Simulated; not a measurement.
# The cost of calculations on GeH2F2

GeH2F2 has 5 atoms, and is taken here as neutral and with spin multiplicity 1. A geometry optimisation at the B3LYP/def2-SVP level (70 basis functions) took 42 s, on 1 thread of an Arm Neoverse V1.

Neighbour distances at the start: Ge–F 1.77 Å, Ge–H 1.61 Å, F–H 0.93 Å. No bond of normal length joins GeHF and HF, which come within 2.75 Å. Geometry optimisation, computed with an electronic-structure code. Settings: def2-SVP (70 functions). B3LYP took 42 s on 1 thread of an Arm Neoverse V1. Result: energy −2277.53014 hartree, dipole 0.81 D.

Neighbour distances at the start: Ge–F 1.76 Å, Ge–H 1.60 Å, F–H 0.93 Å. No bond of normal length joins GeHF and HF, which come within 2.76 Å. Geometry optimisation, run with an electronic-structure code. Settings: def2-SVP (70 functions). r²SCAN-D4 took 56 s on 1 thread of an Intel Xeon Platinum 8488C (Sapphire Rapids). Result: energy −2277.38871 hartree, dipole 0.58 D.

The B3LYP run was launched with `dft run input.yaml --threads 1 --pin off --max-ram 2048MiB --backend cpu --events-out ev --progress --plain --runs-dir out`.

Each time is the wall time of a single run on a host shared with other jobs, which makes it rough. The program was a development build of December 2026, and later builds may differ in speed. Unless noted, its times include a search for a lower state from other starts. The results hold for the settings shown, and need not be converged.
